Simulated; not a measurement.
# Timings for Hf16CoSi15O64: PBE and r²SCAN

The system is a supercell of composition Hf16CoSi15O64 with a charge of −2 per cell. A run at the r²SCAN level (96 atoms, 1×1×1 k mesh) needed 7.6 s, on one NVIDIA H100 GPU and 4 threads of an AMD EPYC 7R13 (Zen 3).

Cell: 96 atoms, edges of 11.159 Å, angles of 106.9°, 106.9° and 114.8°, 11.07 Å³ per atom. Single points with forces, computed with an electronic-structure code. Settings: a 1×1×1 k mesh; spin-polarised; total moment held. Hardware for each run: one NVIDIA H100 GPU and 4 threads of an AMD EPYC 7R13 (Zen 3).

| Method | Basis | Gap (eV) | Largest force (eV/Å) | Net moment (μB) | Wall time | Notes |
| --- | --- | --- | --- | --- | --- | --- |
| PBE | PAW (an earlier set), 420 eV | 1.14 | 0.007 | 3.00 | 3.1 s | started from an earlier run |
| r²SCAN | PAW (an earlier set), 500 eV | 2.18 | – | 3.00 | 7.6 s |  |

No cost ratio is given, since the runs differ in settings.

Each time is the wall time of a single run on a shared host, where other jobs can slow it. Other jobs may have used the GPU too. The times of the program are those of a development build of December 2026. With spin, its times can include a search for a lower state. Gaps lie between the cell's highest filled and lowest empty level on the k mesh. The 1×1×1 mesh is coarse, and a denser one would cost more. Some runs may not have reached the lowest state. The results hold for the settings shown, and need not be converged.
